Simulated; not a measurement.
# YPO4 at 2 levels of theory: results, times and hardware

The system is a periodic cell of composition YPO4. A relaxation of cell and atoms at the r²SCAN+rVV10 level (6 atoms, 6×6×6 k mesh) took 87 s, on 2 threads of an Arm Neoverse V2.

Starting cell: 6 atoms, edges of 5.949 Å, angles of 120.2°, 120.2° and 89.7°, 24.75 Å³ per atom. Relaxation of cell and atoms, run with an electronic-structure code. Further output: fields on a grid. Settings: plane waves to 500 eV with PAW; a 6×6×6 k mesh; no spin polarisation. r²SCAN+rVV10 took 87 s on 2 threads of an Arm Neoverse V2. Result: relaxed volume 24.79 Å³/atom, gap 5.11 eV.

Starting cell: 6 atoms, space group P1, edges of 5.970, 6.045 and 5.999 Å, angles of 120.7°, 120.2° and 89.5°, 25.27 Å³ per atom. Relaxation of cell and atoms, run with an electronic-structure code. Settings: plane waves to 420 eV with PAW; a 4×4×4 k mesh; no spin polarisation. PBEsol took 58 s on 2 threads of an Arm Neoverse V2. Result: relaxed volume 24.75 Å³/atom, gap 4.87 eV.

The r²SCAN+rVV10 run was launched with `dft run input.yaml --threads 2 --pin off --max-ram 2211MiB --backend cpu --events-out ev --progress --plain --runs-dir out`.

Times are wall-clock times, each measured once on a shared host, where other jobs can slow it. The program was a development build of December 2026, and later builds may differ in speed. Gaps are read on the k mesh, which can miss the band edges. Results belong to these settings; their convergence is not shown here.
